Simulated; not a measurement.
# C5H3BrOS at 2 levels of theory: results, times and hardware

C5H3BrOS (SMILES O=C1C=C(Br)C(=S)C1) has 11 atoms, and is taken here as neutral and with spin multiplicity 1. A run at the r²SCAN-D4/def2-SVP level (149 basis functions) took 4.2 s, on 4 threads of an Arm Neoverse N1. Every run below took under ten seconds.

Neighbour distances include: C–Br 1.87 Å, C–S 1.62 Å, C–O 1.20 Å, C–C 1.35 to 1.52 Å. Single points, run with an electronic-structure code. Hardware for each run: 4 threads of an Arm Neoverse N1.
- r²SCAN-D4 (def2-SVP, 149 functions; no search from other starts): 4.2 s; energy −3239.06593 hartree
- HF (STO-3G, 60 functions): 0.74 s; energy −3200.39038 hartree

No cost ratio is given, since the runs differ in settings.

The r²SCAN-D4/def2-SVP run was launched with `dft run input.yaml --threads 4 --pin off --max-ram 7830MiB --events-out events.jsonl --progress --plain --runs-dir runs`.

Times are wall-clock times, each measured once on a shared host, where other jobs can slow it. The times of the program are those of a development build of December 2026. Unless noted, its times include a search for a lower state from other starts. The results hold for the settings shown, and need not be converged.
